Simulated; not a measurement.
# What PBE and CCSD(T) cost for PtS2

PtS2 has 3 atoms, and is taken here with a charge of +1 and with spin multiplicity 2. A run at the CCSD(T)/def2-TZVPP level (140 basis functions) took 26 s, on 4 threads of an Arm Neoverse V2, building on an earlier run. Every run below took under a minute.

Neighbour distances: Pt–S 2.22 Å, S–S 1.95 Å. Single points, run with an electronic-structure code. Settings: unrestricted; core potential; started from an earlier run. Each one ran with 4 threads of an Arm Neoverse V2.

| Method | Basis | Energy (hartree) | Correlation energy (hartree) | Wall time | Notes |
| --- | --- | --- | --- | --- | --- |
| LDA | def2-TZVP (114 functions) | −912.57806 | – | 0.75 s | no search from other starts |
| PBE-D4 | def2-TZVP (114 functions) | −915.19272 | – | 1.4 s | no search from other starts |
| r²SCAN-D4 | def2-TZVP (114 functions) | −915.47119 | – | 4.1 s | no search from other starts |
| LC-ωPBE | def2-TZVP (114 functions) | −915.23416 | – | 3.4 s | no search from other starts |
| PBE0-D4 | def2-TZVP (114 functions) | −915.18837 | – | 4.4 s |  |
| r²SCAN0-D4 | def2-TZVP (114 functions) | −915.38932 | – | 4.7 s | no search from other starts |
| MP2 | def2-TZVP (114 functions) | −913.98314 | −0.74581 | 1.2 s | 10 frozen orbitals; no search from other starts |
| RPA@PBE | def2-TZVP (114 functions) | −914.26640 | −1.08880 | 2.4 s | 10 frozen orbitals; no search from other starts |
| CCSD(T) | def2-TZVPP (140 functions) | −914.18531 | −0.94492 | 26 s | 10 frozen orbitals; no search from other starts |

No ratio to PBE-D4/def2-TZVP is drawn for the higher levels, because of different settings or a start from an earlier run. ⟨S²⟩ of the unrestricted determinant reaches 0.90, against 0.75 for a pure spin state.

The CCSD(T)/def2-TZVPP run was launched with `dft run in.yaml --threads 4 --pin off --events-out ev --progress --plain --max-ram 3916MiB`.

Each time is the wall time of a single run on a shared host, where other jobs can slow it. The times of the program are those of a development build of December 2026. Unless noted, its times include a search for a lower state from other starts. The results hold for the settings shown, and need not be converged.
